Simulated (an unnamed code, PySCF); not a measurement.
C4H4N2: results and run times by method

C4H4N2 has 10 atoms, and is taken here with a charge of +1 and with spin multiplicity 2. A run at the CCSD(T)/cc-pVDZ level (104 basis functions) needed 4.4 min in the unnamed code, on 1 thread of an Arm Neoverse V1.

Neighbour distances: C–N 1.33 Å, C–C 1.38 Å, C–H 1.08 to 1.09 Å. Single points, run with the unnamed code. Settings: cc-pVDZ (104 functions); unrestricted. Each one ran with 1 thread of an Arm Neoverse V1.

Method   Energy (hartree)  Correlation energy (hartree)  Wall time  Notes
PBE      −263.68601        –                             15 s
revPBE   −263.94268        –                             15 s
r²SCAN   −263.85521        –                             34 s
HF       −262.38675        –                             25 s
B3LYP    −263.99212        –                             21 s
PBE0     −263.68716        –                             22 s
ωB97M-V  −263.88652        –                             3.6 min
MP2      −263.15455        −0.76780                      20 s       6 frozen orbitals
CCSD(T)  −263.26049        −0.87375                      4.4 min    6 frozen orbitals

No ratio to PBE is drawn for the higher levels, because of different settings or searches for a lower state. ⟨S²⟩ of the unrestricted determinant reaches 1.07, against 0.75 for a pure spin state. MP2 gives 88 % of the correlation energy of CCSD(T). The T1 diagnostic reaches 0.069, so coupled cluster is less dependable here than usual.

Another geometry was used too. Neighbour distances: C–N 1.32 Å, C–C 1.39 Å, C–H 1.08 Å. Single points, computed with PySCF 2.14.0. Settings: cc-pVDZ (104 functions); unrestricted. Hardware for each run: 1 thread of an Arm Neoverse V1.

Method  Energy (hartree)  Notes
BLYP    −263.91572
r²SCAN  −263.85628
B3LYP   −263.99326
B2PLYP  −263.72766        6 frozen orbitals

The CCSD(T) run was launched with:
    dft run in.yaml --threads 1 --pin off --max-ram 3480MiB --events-out events.jsonl --progress --plain --runs-dir runs

Each time is the wall time of a single run on a shared host, where other jobs can slow it. The unnamed code was a development build of December 2026, and later builds may differ in speed. Unless noted, its times include a search for a lower state from other starts. Results belong to these settings; their convergence is not shown here.
